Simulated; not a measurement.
# How long does PBE0 take for TiHF3?

TiHF3 has 5 atoms, and is taken here with a charge of +1 and with spin multiplicity 2. A run at the PBE0-D4/def2-TZVP level (144 basis functions) finished in 1.8 s, on 4 threads of an Intel Xeon at 2.6 GHz, building on an earlier run. Every run below took under ten seconds.

Neighbour distances: Ti–F 1.76 Å, Ti–H 1.69 Å. Single points, computed with an electronic-structure code. Settings: def2-TZVP (144 functions); unrestricted; no search from other starts; started from an earlier run. Hardware for each run: 4 threads of an Intel Xeon at 2.6 GHz.
- PBE-D4: 1.3 s; energy −1149.01495 hartree
- r²SCAN-D4: 2.4 s; energy −1149.35401 hartree
- PBE0-D4: 1.8 s; energy −1148.99284 hartree

No ratio to PBE-D4 is drawn for r²SCAN-D4 or PBE0-D4, because of a start from an earlier run.

The PBE0-D4 run was launched with `dft run in.yaml --threads 4 --pin off --events-out ev --progress --plain --max-ram 3916MiB`.

Each time is the wall time of a single run on a host shared with other jobs, which makes it rough. The program was a development build of December 2026, and later builds may differ in speed. The results hold for the settings shown, and need not be converged.
